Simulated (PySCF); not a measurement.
# The cost of calculations on BiCl2

BiCl2 has 3 atoms, and is taken here with a charge of +1 and with spin multiplicity 1. A run at the B3LYP level (62 basis functions) needed 1.2 s in PySCF, on 2 threads of an Arm Neoverse V1, building on an earlier run. Every run below took under ten seconds.

Neighbour distances: Bi–Cl 2.41 Å. Single points with forces, computed with PySCF 2.14.0. Settings: Bi def2-SVP with ECP60, Cl def2-SVP (62 functions); density fitting; started from an earlier run. Each run used 2 threads of an Arm Neoverse V1.

| Method | Energy (hartree) | HOMO–LUMO gap (eV) | Wall time |
| --- | --- | --- | --- |
| revPBE | −1134.43138 | 2.38 | 1.3 s |
| HF | −1132.04155 | 9.82 | 0.70 s |
| B3LYP | −1134.61286 | 3.76 | 1.2 s |
| TPSSh | −1134.48266 | 3.23 | 1.6 s |

No ratio to revPBE is drawn for B3LYP or TPSSh, because of a start from an earlier run.

The B3LYP run was launched with `OMP_NUM_THREADS=2 python run.py`.

Each time is the wall time of a single run on a shared host, where other jobs can slow it. Results belong to these settings; their convergence is not shown here.
